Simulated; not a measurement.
# C4H7K at 3 levels of theory: results, times and hardware

C4H7K has 12 atoms, and is taken here as neutral and with spin multiplicity 1. A run at the CCSD(T)/def2-SVP level (115 basis functions) needed 14 s, on 2 threads of an Arm Neoverse V2.

Neighbour distances: K–C 2.80 to 2.81 Å, C–C 1.40 to 1.51 Å, C–H 1.09 to 1.10 Å. Single points, computed with an electronic-structure code. Hardware for each run: 2 threads of an Arm Neoverse V2.

| Method | Basis | Energy (hartree) | Correlation energy (hartree) | HOMO–LUMO gap (eV) | Dipole (D) | Wall time | Notes |
| --- | --- | --- | --- | --- | --- | --- | --- |
| PBE0 | def2-TZVPD (247 functions) | −756.21813 | – | 2.55 | 7.82 | 11 s | also forces |
| MP2 | def2-TZVPP (255 functions) | −755.57130 | −0.86135 | – | – | 8.1 s | 9 frozen orbitals |
| CCSD(T) | def2-SVP (115 functions) | −755.15438 | −0.69168 | – | – | 14 s | 9 frozen orbitals |

No ratio to PBE0/def2-TZVPD is drawn for MP2/def2-TZVPP or CCSD(T)/def2-SVP, since the runs differ in settings.

The CCSD(T)/def2-SVP run was launched with `dft run input.yaml --threads 2 --pin off --max-ram 4350MiB --events-out events.jsonl --progress --plain --runs-dir runs`.

Each time is the wall time of a single run on a shared host, where other jobs can slow it. The times of the program are those of a development build of December 2026. Unless noted, its times include a search for a lower state from other starts. Results belong to these settings; their convergence is not shown here.
